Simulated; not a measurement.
WMo30 at 2 levels of theory: results, times and hardware

The system is a supercell of composition WMo30. A run at the r²SCAN level (31 atoms, 2×2×2 k mesh) needed 22 s, on 8 threads of an Intel Xeon Platinum 8259CL (Cascade Lake). Every run below took under five minutes.

Cell: 31 atoms, edges of 8.942 Å, angles of 60°, 16.31 Å³ per atom. Single points with forces, computed with an electronic-structure code. Settings: no spin polarisation. Hardware for each run: 8 threads of an Intel Xeon Platinum 8259CL (Cascade Lake).

Method  Basis                         k mesh  Gap (eV)  Largest force (eV/Å)  Wall time
PBE     PAW (an earlier set), 420 eV  4×4×4   none      0.302                 69 s
r²SCAN  PAW (an earlier set), 500 eV  2×2×2   none      0.061                 22 s

No cost ratio is given, since the runs differ in settings.

The r²SCAN run was launched with:
    dft run input.yaml --threads 8 --pin off --max-ram 18841MiB --backend cpu --events-out ev --progress --plain --runs-dir out

Times are wall-clock times, each measured once on a shared host, where other jobs can slow it. The program was a development build of December 2026, and later builds may differ in speed. The results hold for the settings shown, and need not be converged.
